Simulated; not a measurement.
Ba2O2: results and run times by method

Ba2O2 has 4 atoms, and is taken here as neutral and with spin multiplicity 3, which need not be its ground state. A run at the CCSD(T)/def2-TZVPP level (142 basis functions) took 2.8 min, on 4 threads of an Arm Neoverse V1, building on an earlier run. Every run below took under five minutes.

Neighbour distances: Ba–Ba 3.92 Å, Ba–O 2.30 Å. Single points, computed with an electronic-structure code. Settings: unrestricted; no search from other starts; core potential; started from an earlier run. Hardware for each run: 4 threads of an Arm Neoverse V1.

Method     Basis                       Energy (hartree)  Correlation energy (hartree)  Wall time  Notes
PBE-D4     def2-TZVP (142 functions)   −201.45809        –                             3.3 s
B97M-V     def2-TZVP (142 functions)   −201.52684        –                             14 s
r²SCAN-D4  def2-TZVP (142 functions)   −201.50978        –                             7.0 s
HSE06-D4   def2-TZVP (142 functions)   −201.38138        –                             4.0 s
PBE0-D4    def2-TZVP (142 functions)   −201.38873        –                             3.9 s
ωB97M-V    def2-TZVP (142 functions)   −201.35132        –                             67 s
MP2        def2-TZVP (142 functions)   −200.85739        −0.80014                      2.4 s      2 frozen orbitals
RPA@PBE    def2-TZVP (142 functions)   −201.27943        −1.29853                      4.6 s      2 frozen orbitals
CCSD(T)    def2-TZVPP (142 functions)  −200.92521        −0.86796                      2.8 min    2 frozen orbitals

No ratio to PBE-D4/def2-TZVP is drawn for the higher levels, because of different settings or a start from an earlier run. The T1 diagnostic reaches 0.072, so coupled cluster is less dependable here than usual.

The CCSD(T)/def2-TZVPP run was launched with:
    dft run in.yaml --threads 4 --pin off --events-out ev --progress --plain --max-ram 3916MiB

Times are wall-clock times, each measured once on a host shared with other jobs, which makes it rough. The program was a development build of December 2026, and later builds may differ in speed. The results hold for the settings shown, and need not be converged.
